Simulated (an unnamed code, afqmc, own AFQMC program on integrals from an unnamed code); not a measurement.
# TaNH2 at 11 levels of theory: results, times and hardware

TaNH2 has 4 atoms, and is taken here with a charge of +1 and with spin multiplicity 4, which need not be its ground state. A run at the CCSD(T)/def2-QZVPP level (198 basis functions) needed 1.8 min in the unnamed code, on one NVIDIA H100 GPU and 1 thread of an AMD EPYC 7R13 (Zen 3).

Neighbour distances: Ta–N 1.96 Å, N–H 1.01 Å. Single points, run with the unnamed code. Settings: unrestricted; core potential.

| Method | Basis | Energy (hartree) | Correlation energy (hartree) | Wall time | Hardware | Notes |
| --- | --- | --- | --- | --- | --- | --- |
| PBE | def2-SVP (56 functions) | −112.53137 | – | 28 s | 1 thread, Intel Xeon 6975P-C (Granite Rapids) |  |
| r²SCAN | def2-SVP (56 functions) | −112.57092 | – | 48 s | 1 thread, Intel Xeon 6975P-C (Granite Rapids) |  |
| HF | def2-SVP (56 functions) | −111.68661 | – | 2.9 s | 1 thread, Intel Xeon 6975P-C (Granite Rapids) |  |
| B3LYP | def2-SVP (56 functions) | −112.58787 | – | 26 s | 1 thread, Intel Xeon 6975P-C (Granite Rapids) |  |
| PBE0 | def2-SVP (56 functions) | −112.49457 | – | 14 s | 1 thread, Intel Xeon 6975P-C (Granite Rapids) |  |
| ωB97M-V | def2-SVP (56 functions) | −112.45240 | – | 1.7 min | 1 thread, Intel Xeon 6975P-C (Granite Rapids) |  |
| B2PLYP | def2-SVP (56 functions) | −112.32285 | – | 20 s | 1 thread, Intel Xeon 6975P-C (Granite Rapids) | 5 frozen orbitals |
| MP2 | def2-SVP (56 functions) | −111.91194 | −0.22831 | 0.33 s | 1 thread, Intel Xeon 6975P-C (Granite Rapids) | 5 frozen orbitals; no search from other starts |
| RPA@PBE | def2-SVP (56 functions) | −112.06422 | −0.40598 | 35 s | 1 thread, Intel Xeon 6975P-C (Granite Rapids) | 5 frozen orbitals |
| CCSD(T) | def2-TZVPP (115 functions) | −112.07429 | −0.30773 | 54 s | 1 × NVIDIA H100 + 1 thread, AMD EPYC 7R13 (Zen 3) | 5 frozen orbitals |
| CCSD(T) | def2-QZVPP (198 functions) | −112.09505 | −0.32441 | 1.8 min | 1 × NVIDIA H100 + 1 thread, AMD EPYC 7R13 (Zen 3) | 5 frozen orbitals |

No ratio to PBE/def2-SVP is drawn for the higher levels, because of different hardware or settings or searches for a lower state.

The geometry is the same as above. Single point, run with afqmc (an in-house AFQMC program). Settings: def2-SVP (56 functions); unrestricted; 11 correlated electrons; integrals made beforehand. AFQMC/CISD (phaseless, with the CISD trial state; statistical error 0.11 millihartree) result: energy −111.93951 hartree.

The CCSD(T)/def2-QZVPP run was launched with `dft run in.yaml --threads 1 --pin off --events-out ev --progress --plain --max-ram 15360MiB --backend cuda --devices 0, --max-vram 18GiB`.

Times are wall-clock times, each measured once on a host shared with other jobs, which makes it rough. Other jobs may have used the GPU too. The unnamed code was a development build of December 2026, and later builds may differ in speed. Unless noted, its times include a search for a lower state from other starts. The results hold for the settings shown, and need not be converged.
